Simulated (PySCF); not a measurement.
# What ωB97X and PBE0 cost for C5H9N2

C5H9N2 (SMILES Cn1ccc[n+]1C) has 16 atoms, and is taken here with a charge of +1 and with spin multiplicity 1. A TDDFT calculation at the PBE0/def2-SVPD level (212 basis functions) needed 41 s in PySCF, on 1 thread of an AMD EPYC 7R43 (Zen 3). Every run below took under a minute.

Neighbour distances: N–N 1.34 Å, C–N 1.34 to 1.43 Å, C–C 1.38 Å, C–H 1.07 to 1.09 Å. TDDFT calculation with polarisability and fields on a grid, computed with PySCF 2.14.0 (with in-house routines). Settings: def2-SVPD (212 functions); density fitting. PBE0 (6 singlets and 2 triplets) took 41 s on 1 thread of an AMD EPYC 7R43 (Zen 3). Result: lowest singlet excitation 6.28 eV, HOMO–LUMO gap 7.08 eV.

Another geometry was used too. Neighbour distances: N–N 1.35 Å, C–N 1.34 to 1.45 Å, C–C 1.39 Å, C–H 1.09 to 1.10 Å. Single point, computed with PySCF 2.14.0 (with in-house routines). Settings: ma-def2-SVP (171 functions); density fitting. ωB97X-D3(BJ) took 9.1 s on 1 thread of an Arm Neoverse V1. Result: energy −305.12015 hartree, HOMO–LUMO gap 11.49 eV.

Each time is the wall time of a single run on a host shared with other jobs, which makes it rough. Results belong to these settings; their convergence is not shown here.
